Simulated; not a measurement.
# What LDA and CCSD(T) cost for C3H6FIn

C3H6FIn (SMILES [CH3][InH][CH]=CF) has 11 atoms, and is taken here as neutral and with spin multiplicity 1. A run at the CCSD(T)/def2-TZVPP level (258 basis functions) took 5.1 min, on 4 threads of an Arm Neoverse V1. Every run below took under ten minutes.

Neighbour distances include: In–C 2.14 to 2.15 Å, C–F 1.35 Å, C–C 1.32 Å, In–H 1.73 Å. Single points, run with an electronic-structure code. Settings: core potential. Each run used 4 threads of an Arm Neoverse V1.

| Method | Basis | Energy (hartree) | Correlation energy (hartree) | HOMO–LUMO gap (eV) | Dipole (D) | Wall time | Notes |
| --- | --- | --- | --- | --- | --- | --- | --- |
| LDA | def2-TZVPP (258 functions) | −405.87723 | – | 3.99 | – | 1.7 s |  |
| revPBE-D4 | def2-TZVPP (258 functions) | −407.94918 | – | 4.14 | – | 2.4 s |  |
| B97M-V | def2-TZVPP (258 functions) | −407.91497 | – | 4.39 | – | 12 s |  |
| r²SCAN-D4 | def2-TZVPP (258 functions) | −407.90265 | – | 4.55 | 0.60 | 6.5 s | also forces |
| HF | def2-TZVPD (261 functions) | −405.77997 | – | – | – | 1.4 s | density fitting |
| CAM-B3LYP-D4 | def2-TZVPP (258 functions) | −407.83911 | – | 8.13 | – | 4.2 s |  |
| HSE06-D4 | def2-TZVPP (258 functions) | −407.69518 | – | 5.24 | – | 3.8 s |  |
| PBE0-D4 | def2-TZVPP (258 functions) | −407.70821 | – | 6.00 | – | 4.2 s |  |
| B2PLYP | def2-TZVPP (258 functions) | −407.56643 | – | – | – | 7.5 s | 8 frozen orbitals |
| MP2 | def2-QZVPP (490 functions) | −407.07567 | −1.28354 | – | – | 27 s | 8 frozen orbitals |
| RPA@PBE | def2-TZVPP (258 functions) | −407.33864 | −1.62253 | – | – | 7.0 s | 8 frozen orbitals |
| CCSD(T) | def2-TZVPP (258 functions) | −406.88787 | −1.10674 | – | – | 5.1 min | 8 frozen orbitals |

With matching settings and hardware, B2PLYP/def2-TZVPP took about 4.4 times as long as LDA/def2-TZVPP, RPA@PBE/def2-TZVPP about 4.1 times and CCSD(T)/def2-TZVPP about 180 times. No ratio to LDA/def2-TZVPP is drawn for r²SCAN-D4/def2-TZVPP or MP2/def2-QZVPP, since the runs differ in settings.

The CCSD(T)/def2-TZVPP run was launched with `dft run in.yaml --threads 4 --pin off --events-out ev --progress --plain --max-ram 10444MiB`.

Each time is the wall time of a single run on a shared host, where other jobs can slow it. The program was a development build of December 2026, and later builds may differ in speed. Unless noted, its times include a search for a lower state from other starts. Results belong to these settings; their convergence is not shown here.
